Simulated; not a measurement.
# The cost of calculations on CH4ClGe

CH4ClGe (SMILES Cl[CH+][GeH3]) has 7 atoms, and is taken here with a charge of +1 and with spin multiplicity 1. A run at the CCSD(T)/def2-TZVPP level (177 basis functions) finished in 62 s, on 2 threads of an Arm Neoverse V1.

Neighbour distances: Ge–C 2.00 Å, C–Cl 1.61 Å, Ge–H 1.52 to 1.53 Å, C–H 1.10 Å. Single points, run with an electronic-structure code. Settings: def2-TZVPP (177 functions). Each run used 2 threads of an Arm Neoverse V1.
- PBE-D4: 2.3 s; energy −2576.81914 hartree
- r²SCAN-D4: 5.0 s; energy −2577.30867 hartree
- B3LYP-D4: 3.4 s; energy −2577.44573 hartree
- PBE0-D4: 3.4 s; energy −2576.91128 hartree, HOMO–LUMO gap 4.74 eV
- ωB97M-V: 11 s; energy −2577.20539 hartree
- CCSD(T) (15 frozen orbitals): 62 s; energy −2575.40010 hartree, correlation energy −0.65219 hartree

With matching settings and hardware, r²SCAN-D4 took about 2.2 times as long as PBE-D4, ωB97M-V about 4.9 times and CCSD(T) about 27 times.

The CCSD(T) run was launched with `dft run in.yaml --threads 2 --pin off --events-out ev --progress --plain --max-ram 4352MiB`.

Each time is the wall time of a single run on a host shared with other jobs, which makes it rough. The program was a development build of December 2026, and later builds may differ in speed. Unless noted, its times include a search for a lower state from other starts. Results belong to these settings; their convergence is not shown here.
